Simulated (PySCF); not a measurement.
# How long does B3LYP take for C7H6O4Se?

C7H6O4Se (SMILES COC(=O)c1cc([SeH])coc1=O) has 18 atoms, and is taken here as neutral and with spin multiplicity 1. A run at the B3LYP/def2-SVP level (216 basis functions) needed 25 s in PySCF, on 1 thread of an Arm Neoverse V1.

Neighbour distances include: C–Se 1.91 Å, C–O 1.20 to 1.42 Å, C–C 1.36 to 1.49 Å, Se–H 1.45 Å. NMR calculation with field gradients, run with PySCF 2.14.0 (with in-house routines). Settings: 6-31G* (198 functions); density fitting. ωB97X-D took 71 s on 1 thread of an Arm Neoverse V1. Result: mean C shielding 71.3 ppm, mean H shielding 27.43 ppm, HOMO–LUMO gap 7.63 eV.

The geometry is the same as above. Single point, computed with PySCF 2.14.0 (with in-house routines). Settings: def2-SVP (216 functions); density fitting. B3LYP took 25 s on 1 thread of an Arm Neoverse V1. Result: energy −2972.10267 hartree, HOMO–LUMO gap 3.71 eV, dipole 2.44 D.

Times are wall-clock times, each measured once on a shared host, where other jobs can slow it. Results belong to these settings; their convergence is not shown here.
